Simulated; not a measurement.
# The cost of calculations on CH5AlGe

CH5AlGe has 8 atoms, and is taken here as neutral and with spin multiplicity 1. A run at the CCSD(T)/def2-TZVP level (146 basis functions) needed 9.3 s, on 2 threads of an Intel Xeon 6975P-C (Granite Rapids). Every run below took under a minute.

Neighbour distances include: Al–Ge 2.75 Å, Ge–C 1.94 Å, Al–C 2.02 Å, Ge–H 1.72 Å. Single point, computed with an electronic-structure code. Settings: def2-TZVP (146 functions). CCSD(T) (15 frozen orbitals) took 9.3 s on 2 threads of an Intel Xeon 6975P-C (Granite Rapids). Result: energy −2358.57605 hartree, correlation energy −0.54355 hartree.

Neighbour distances at the start include: Al–Ge 2.37 Å, Ge–C 2.05 Å, Al–C 1.94 Å, Ge–H 1.54 Å. Geometry optimisation, computed with an electronic-structure code. Settings: def2-SVP (89 functions). PBE-D4 took 53 s on 2 threads of an Intel Xeon Platinum 8259CL (Cascade Lake). Result: energy −2359.63149 hartree, dipole 0.54 D.

The CCSD(T)/def2-TZVP run was launched with `dft run input.yaml --threads 2 --pin off --max-ram 4350MiB --events-out events.jsonl --progress --plain --runs-dir runs`.

Each time is the wall time of a single run on a host shared with other jobs, which makes it rough. The times of the program are those of a development build of December 2026. Unless noted, its times include a search for a lower state from other starts. The results hold for the settings shown, and need not be converged.
